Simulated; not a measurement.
# The cost of calculations on C4H3BClF

C4H3BClF (SMILES FC1=CC=CB1Cl) has 10 atoms, and is taken here as neutral and with spin multiplicity 1. A run at the CCSD(T)/def2-SVP level (117 basis functions) needed 9.3 s, on 2 threads of an Intel Xeon 6975P-C (Granite Rapids). Every run below took under ten seconds.

Neighbour distances include: B–Cl 1.75 Å, C–F 1.34 Å, C–C 1.35 to 1.51 Å, B–C 1.56 to 1.60 Å. Single points, computed with an electronic-structure code. Each run used 2 threads of an Intel Xeon 6975P-C (Granite Rapids).

| Method | Basis | Energy (hartree) | Correlation energy (hartree) | Wall time | Notes |
| --- | --- | --- | --- | --- | --- |
| MP2 | def2-TZVPP (270 functions) | −738.08878 | −1.14052 | 6.3 s | 11 frozen orbitals |
| CCSD(T) | def2-SVP (117 functions) | −737.45525 | −0.98186 | 9.3 s | 11 frozen orbitals |

No ratio is drawn from the two times, since the runs differ in settings.

Another geometry was used too. Neighbour distances include: B–Cl 1.67 Å, C–F 1.35 Å, C–C 1.34 to 1.48 Å, B–C 1.57 to 1.59 Å. Single point, run with an electronic-structure code. Settings: def2-SVP (117 functions); no search from other starts. r²SCAN-D4 took 1.1 s on 2 threads of an Intel Xeon 6975P-C (Granite Rapids). Result: energy −738.57527 hartree, HOMO–LUMO gap 1.88 eV.

The CCSD(T)/def2-SVP run was launched with `dft run input.yaml --threads 2 --pin off --max-ram 5220MiB --events-out events.jsonl --progress --plain --runs-dir runs`.

Each time is the wall time of a single run on a shared host, where other jobs can slow it. The program was a development build of December 2026, and later builds may differ in speed. Unless noted, its times include a search for a lower state from other starts. The results hold for the settings shown, and need not be converged.
